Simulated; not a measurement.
What PBE and HSE06 cost for LaAl15N15

The system is a supercell of composition LaAl15N15. A run at the HSE06 level (31 atoms, 1×1×1 shifted k mesh) needed 31 s, on 8 threads of an Intel Xeon Platinum 8488C (Sapphire Rapids). Every run below took under a minute.

Cell: 31 atoms, edges of 6.260, 6.260 and 10.035 Å, angles of 90°, 90° and 120°, 10.98 Å³ per atom. Single points with forces, run with an electronic-structure code. Settings: spin-polarised; total moment held. Each run used 8 threads of an Intel Xeon Platinum 8488C (Sapphire Rapids).

Method  Basis                         k mesh         Gap (eV)  Largest force (eV/Å)  Net moment (μB)  Wall time
LDA     PAW (an earlier set), 420 eV  1×1×1 shifted  0.50      0.188                 1.00             6.0 s
PBE     PAW (an earlier set), 420 eV  2×2×2 shifted  none      1.130                 1.00             16 s
r²SCAN  PAW (an earlier set), 500 eV  1×1×1 shifted  1.25      0.187                 1.00             9.8 s
HSE06   PAW (an earlier set), 420 eV  1×1×1 shifted  1.81      0.318                 1.00             31 s

No ratio to PBE is drawn for r²SCAN or HSE06, since the runs differ in settings. The gap is 1.31 eV wider with HSE06 than with LDA. At one k point in this cell, the results of HSE06 may be off.

The HSE06 run was launched with:
    dft run input.yaml --threads 8 --pin off --max-ram 18841MiB --backend cpu --events-out ev --progress --plain --runs-dir out

Times are wall-clock times, each measured once on a host shared with other jobs, which makes it rough. The program was a development build of December 2026, and later builds may differ in speed. With spin, its times can include a search for a lower state. Gaps lie between the cell's highest filled and lowest empty level on the k mesh. The 1×1×1 and 2×2×2 meshes are coarse, and a denser one would cost more. The results hold for the settings shown, and need not be converged.
